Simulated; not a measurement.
# The cost of calculations on C16H21B

C16H21B (SMILES C=C1CCC2C=CC=CB(C=C2)C(C(=C)C)C1) has 38 atoms, and is taken here as neutral and with spin multiplicity 1. A run at the PBE0-D4/def2-TZVP level (653 basis functions) finished in 9.0 s, on 8 threads of an AMD EPYC 9R45 (Zen 5). Every run below took under ten seconds.

Neighbour distances: C–C 1.32 to 1.54 Å, B–C 1.56 to 1.62 Å, C–H 1.08 to 1.10 Å. Single points, computed with an electronic-structure code. Each one ran with 8 threads of an AMD EPYC 9R45 (Zen 5).
- r²SCAN-D4 (def2-SVP, 343 functions; no search from other starts): 1.9 s; energy −646.22257 hartree, HOMO–LUMO gap 3.14 eV
- HF (STO-3G, 106 functions): 0.48 s; energy −634.93949 hartree

No ratio is drawn from the two times, since the runs differ in settings.

Another geometry was used too. Neighbour distances: C–C 1.35 to 1.56 Å, B–C 1.55 to 1.61 Å, C–H 1.10 to 1.11 Å. Single point, computed with an electronic-structure code. Settings: def2-TZVP (653 functions). PBE0-D4 took 9.0 s on 8 threads of an AMD EPYC 9R45 (Zen 5). Result: energy −646.55487 hartree.

The PBE0-D4/def2-TZVP run was launched with `dft run input.yaml --threads 8 --pin off --max-ram 13920MiB --events-out events.jsonl --progress --plain --runs-dir runs`.

Times are wall-clock times, each measured once on a shared host, where other jobs can slow it. The times of the program are those of a development build of December 2026. Unless noted, its times include a search for a lower state from other starts. The results hold for the settings shown, and need not be converged.
